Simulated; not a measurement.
# MnPdGe: results and run times by method

The system is a crystal of composition MnPdGe. A run at the r²SCAN level (18 atoms, 6×6×5 k mesh) needed 71 s, on 4 threads of an Intel Xeon Platinum 8375C (Ice Lake).

Cell: 18 atoms, space group P-62m, edges of 6.639, 6.639 and 7.154 Å, angles of 90°, 90° and 120°, 15.17 Å³ per atom. Single points with forces and stress, computed with an electronic-structure code. Settings: a 6×6×5 k mesh; no spin polarisation. Each run used 4 threads of an Intel Xeon Platinum 8375C (Ice Lake).

| Method | Basis | Gap (eV) | Pressure (GPa) | Largest force (eV/Å) | Wall time | Notes |
| --- | --- | --- | --- | --- | --- | --- |
| PBE | PAW (an earlier set), 420 eV | none | −9.0 | 0.323 | 29 s |  |
| r²SCAN | PAW (an earlier set), 500 eV | none | −13.2 | 0.333 | 71 s | also fields on a grid |

No cost ratio is given, since the runs differ in settings.

The r²SCAN run was launched with `dft run input.yaml --threads 4 --pin off --max-ram 10240MiB --backend cpu --events-out ev --progress --plain --runs-dir out`.

Each time is the wall time of a single run on a host shared with other jobs, which makes it rough. The program was a development build of December 2026, and later builds may differ in speed. The results hold for the settings shown, and need not be converged.
